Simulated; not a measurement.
# B6P: results and run times by method

The system is a crystal of composition B6P. A run at the HSE06 level (14 atoms, 4×4×4 k mesh) took 70 s, on one NVIDIA H100 GPU and 2 threads of an AMD EPYC 7R13 (Zen 3). Every run below took under five minutes.

Cell: 14 atoms, space group R-3m, edges of 5.241 Å, angles of 69.6°, 8.72 Å³ per atom. Single points with forces, stress and bands on a path, run with an electronic-structure code. Settings: no spin polarisation. Hardware for each run: one NVIDIA H100 GPU and 2 threads of an AMD EPYC 7R13 (Zen 3).
- PBE (plane waves to 420 eV with PAW; 6×6×6 mesh): 19 s; gap 2.50 eV, pressure 1.4 GPa, largest force 0.032 eV/Å
- r²SCAN (plane waves to 500 eV with PAW; 6×6×6 mesh): 20 s; gap 2.67 eV, pressure 0.0 GPa, largest force 0.004 eV/Å
- HSE06 (plane waves to 420 eV with PAW; 4×4×4 mesh): 70 s; gap 3.22 eV, pressure −1.6 GPa, largest force 0.088 eV/Å
- PBE0 (plane waves to 420 eV with PAW; 4×4×4 mesh): 44 s; gap 3.91 eV, pressure −1.7 GPa, largest force 0.103 eV/Å

No ratio to PBE is drawn for r²SCAN, HSE06 or PBE0, since the runs differ in settings.

Starting cell: 14 atoms, space group R-3m, edges of 5.240 Å, angles of 69.6°, 8.72 Å³ per atom. Relaxations of the atoms, computed with an electronic-structure code. Settings: a 6×6×6 k mesh; no spin polarisation.
- PBEsol (plane waves to 420 eV with PAW; also fields on a grid): 5.7 s on 4 threads of a virtual AMD Turin (Zen 5); gap 2.40 eV
- r²SCAN (plane waves to 500 eV with PAW): 19 s on 4 threads of an Intel Xeon at 2.7 GHz; gap 2.67 eV

No cost ratio is given, since the runs differ in hardware and settings.

The r²SCAN (relaxation) run was launched with `dft run input.yaml --threads 4 --pin off --max-ram 10240MiB --backend cpu --events-out ev --progress --plain --runs-dir out`.

Times are wall-clock times, each measured once on a shared host, where other jobs can slow it. Other jobs may have used the GPU too. The program was a development build of December 2026, and later builds may differ in speed. Gaps are read on the k mesh, which can miss the band edges. The results hold for the settings shown, and need not be converged.
